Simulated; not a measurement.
# C2H7NSi: results and run times by method

C2H7NSi (SMILES CC1N[SiH2]1) has 11 atoms, and is taken here as neutral and with spin multiplicity 1. A run at the CCSD(T)/def2-TZVPP level (233 basis functions) needed 8.0 min, on 2 threads of an Arm Neoverse V1.

Neighbour distances include: Si–N 1.73 Å, Si–C 1.84 Å, C–N 1.49 Å, C–C 1.50 Å. Single points, computed with an electronic-structure code. Each run used 2 threads of an Arm Neoverse V1.

| Method | Basis | Energy (hartree) | Correlation energy (hartree) | HOMO–LUMO gap (eV) | Dipole (D) | Wall time | Notes |
| --- | --- | --- | --- | --- | --- | --- | --- |
| LDA | def2-TZVPP (233 functions) | −422.32441 | – | 4.55 | – | 1.9 s |  |
| BLYP-D4 | def2-TZVPP (233 functions) | −424.64193 | – | 4.53 | – | 3.1 s |  |
| B97M-V | def2-TZVPP (233 functions) | −424.61449 | – | 5.04 | – | 15 s |  |
| r²SCAN-D4 | def2-TZVPP (233 functions) | −424.58870 | – | 5.10 | 1.10 | 7.5 s | also forces |
| CAM-B3LYP-D4 | def2-TZVPP (233 functions) | −424.63405 | – | 8.92 | – | 4.6 s |  |
| HSE06 | def2-TZVPP (233 functions) | −424.39540 | – | – | – | 3.9 s |  |
| PBE0-D4 | def2-TZVPP (233 functions) | −424.41623 | – | 6.63 | – | 4.2 s |  |
| B2PLYP | def2-TZVPP (233 functions) | −424.45213 | – | – | – | 7.5 s | 8 frozen orbitals |
| MP2 | def2-QZVPP (451 functions) | −423.95480 | −0.72543 | – | – | 32 s | 8 frozen orbitals |
| RPA@PBE | def2-TZVPP (233 functions) | −424.31602 | −1.14864 | – | – | 7.5 s | 8 frozen orbitals |
| CCSD(T) | def2-TZVPP (233 functions) | −423.96352 | −0.74992 | – | – | 8.0 min | 8 frozen orbitals |

On like hardware and at like settings, B2PLYP/def2-TZVPP took about 4.1 times as long as LDA/def2-TZVPP, RPA@PBE/def2-TZVPP about 4.1 times and CCSD(T)/def2-TZVPP about 260 times. No ratio to LDA/def2-TZVPP is drawn for r²SCAN-D4/def2-TZVPP or MP2/def2-QZVPP, since the runs differ in settings.

The CCSD(T)/def2-TZVPP run was launched with `dft run in.yaml --threads 2 --pin off --events-out ev --progress --plain --max-ram 4352MiB`.

Times are wall-clock times, each measured once on a host shared with other jobs, which makes it rough. The program was a development build of December 2026, and later builds may differ in speed. Unless noted, its times include a search for a lower state from other starts. The results hold for the settings shown, and need not be converged.
